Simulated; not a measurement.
# The cost of calculations on C5H11BS

C5H11BS (SMILES BC1CCC(S)C1) has 18 atoms, and is taken here as neutral and with spin multiplicity 1. A run at the CCSD(T)/def2-SVP level (157 basis functions) needed 1.8 min, on 2 threads of an Intel Xeon at 2.5 GHz (Skylake/Cascade Lake). Every run below took under five minutes.

Neighbour distances include: C–S 1.83 Å, C–C 1.53 to 1.59 Å, B–C 1.55 Å, S–H 1.35 Å. Single points, run with an electronic-structure code. Each run used 2 threads of an Intel Xeon at 2.5 GHz (Skylake/Cascade Lake).

| Method | Basis | Energy (hartree) | Correlation energy (hartree) | Wall time | Notes |
| --- | --- | --- | --- | --- | --- |
| MP2 | def2-TZVPP (382 functions) | −619.15934 | −1.13734 | 48 s | 11 frozen orbitals |
| CCSD(T) | def2-SVP (157 functions) | −618.68747 | −1.04024 | 1.8 min | 11 frozen orbitals |

No cost ratio is given, since the runs differ in settings.

Another geometry was used too. Neighbour distances include: C–S 1.83 Å, C–C 1.53 to 1.54 Å, B–C 1.57 Å, S–H 1.33 Å. Single point, computed with an electronic-structure code. Settings: def2-SVP (157 functions); no search from other starts. r²SCAN-D4 took 6.9 s on 2 threads of an Intel Xeon at 2.5 GHz (Skylake/Cascade Lake). Result: energy −619.70794 hartree, HOMO–LUMO gap 3.44 eV.

The CCSD(T)/def2-SVP run was launched with `dft run input.yaml --threads 2 --pin off --max-ram 5220MiB --events-out events.jsonl --progress --plain --runs-dir runs`.

Each time is the wall time of a single run on a host shared with other jobs, which makes it rough. The program was a development build of December 2026, and later builds may differ in speed. Unless noted, its times include a search for a lower state from other starts. The results hold for the settings shown, and need not be converged.
